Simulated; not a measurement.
# How long does CCSD(T) take for Si2NH5O2F2?

Si2NH5O2F2 (SMILES O[Si](O)(F)N[SiH2]F) has 12 atoms, and is taken here as neutral and with spin multiplicity 1. A run at the CCSD(T)/def2-TZVPP level (309 basis functions) took 10 s, on one NVIDIA H100 GPU and 2 threads of an AMD EPYC 7R13 (Zen 3).

Neighbour distances include: Si–F 1.59 to 1.60 Å, Si–O 1.62 to 1.63 Å, Si–N 1.70 to 1.71 Å, Si–H 1.48 Å. Single points, computed with an electronic-structure code. Hardware for each run: one NVIDIA H100 GPU and 2 threads of an AMD EPYC 7R13 (Zen 3).

| Method | Basis | Energy (hartree) | Correlation energy (hartree) | HOMO–LUMO gap (eV) | Dipole (D) | Wall time | Notes |
| --- | --- | --- | --- | --- | --- | --- | --- |
| PBE-D4 | def2-TZVPP (309 functions) | −986.69306 | – | 6.46 | 0.49 | 8.5 s | also forces |
| r²SCAN-D4 | def2-TZVPP (309 functions) | −987.17853 | – | 7.35 | 0.48 | 9.0 s | also forces |
| PBE0-D4 | def2-TZVPP (309 functions) | −986.75561 | – | 8.83 | – | 8.5 s |  |
| ωB97M-V | def2-TZVPP (309 functions) | −987.26548 | – | 12.71 | 0.45 | 11 s | also forces |
| ωB97X-V | def2-TZVPP (309 functions) | −987.18048 | – | 13.23 | – | 17 s |  |
| B2PLYP | def2-TZVPP (309 functions) | −986.93467 | – | – | – | 14 s | 15 frozen orbitals |
| MP2 | def2-QZVPP (575 functions) | −985.95941 | −1.53984 | – | – | 11 s | 15 frozen orbitals |
| CCSD(T) | def2-TZVPP (309 functions) | −985.86983 | −1.48952 | – | – | 10 s | 15 frozen orbitals |

No ratio to PBE-D4/def2-TZVPP is drawn for the higher levels, because of different settings or a GPU on a shared host. A busy host probably lengthened several of these runs.

The CCSD(T)/def2-TZVPP run was launched with `dft run in.yaml --threads 2 --pin off --events-out ev --progress --plain --max-ram 32768MiB --backend cuda --devices 0, --max-vram 18GiB`.

Times are wall-clock times, each measured once on a shared host, where other jobs can slow it. Other jobs may have used the GPU too. The program was a development build of December 2026, and later builds may differ in speed. Unless noted, its times include a search for a lower state from other starts. Results belong to these settings; their convergence is not shown here.
